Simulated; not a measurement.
# How long does CCSD(T) take for CH3ClOSi?

CH3ClOSi (SMILES [C-]#[O+].[SiH3]Cl) has 7 atoms, and is taken here as neutral and with spin multiplicity 1. A run at the CCSD(T)/def2-TZVPPD level (227 basis functions) finished in 36 s, on 4 threads of an Intel Xeon Platinum 8488C (Sapphire Rapids).

Neighbour distances: Si–Cl 2.06 Å, C–O 1.12 Å, Si–H 1.48 Å. No bond of normal length joins CO and SiH3Cl, which come within 3.18 Å. Single points, computed with an electronic-structure code. Each one ran with 4 threads of an Intel Xeon Platinum 8488C (Sapphire Rapids).

| Method | Basis | Energy (hartree) | Correlation energy (hartree) | HOMO–LUMO gap (eV) | Wall time | Notes |
| --- | --- | --- | --- | --- | --- | --- |
| BLYP-D4 | def2-TZVPPD (227 functions) | −864.90263 | – | – | 1.3 s |  |
| PBE-D4 | def2-TZVPPD (227 functions) | −864.44872 | – | – | 1.1 s |  |
| B97M-V | def2-TZVPPD (227 functions) | −864.70515 | – | – | 3.9 s |  |
| r²SCAN-D4 | def2-TZVPPD (227 functions) | −864.79865 | – | – | 2.1 s |  |
| HF | STO-3G (31 functions) | −853.19740 | – | – | 0.10 s |  |
| B3LYP-D4 | def2-TZVPPD (227 functions) | −864.96848 | – | – | 1.9 s |  |
| HSE06-D4 | def2-TZVPPD (227 functions) | −864.49520 | – | – | 2.3 s |  |
| PBE0-D4 | def2-TZVPPD (227 functions) | −864.51538 | – | 8.07 | 1.7 s |  |
| B2PLYP | def2-TZVPPD (227 functions) | −864.59515 | – | – | 3.6 s | 12 frozen orbitals |
| MP2 | def2-QZVPPD (383 functions) | −863.79243 | −0.73090 | – | 9.5 s | 12 frozen orbitals |
| CCSD(T) | def2-TZVPPD (227 functions) | −863.78431 | −0.74904 | – | 36 s | 12 frozen orbitals |

At the same numerical settings on the same kind of machine, PBE0-D4/def2-TZVPPD took about 1.4 times as long as PBE-D4/def2-TZVPPD, B2PLYP/def2-TZVPPD about 3.1 times and CCSD(T)/def2-TZVPPD about 31 times. No ratio to PBE-D4/def2-TZVPPD is drawn for MP2/def2-QZVPPD, since the runs differ in settings.

The CCSD(T)/def2-TZVPPD run was launched with `dft run in.yaml --threads 4 --pin off --events-out ev --progress --plain --max-ram 9574MiB`.

Each time is the wall time of a single run on a host shared with other jobs, which makes it rough. The program was a development build of December 2026, and later builds may differ in speed. Unless noted, its times include a search for a lower state from other starts. The results hold for the settings shown, and need not be converged.
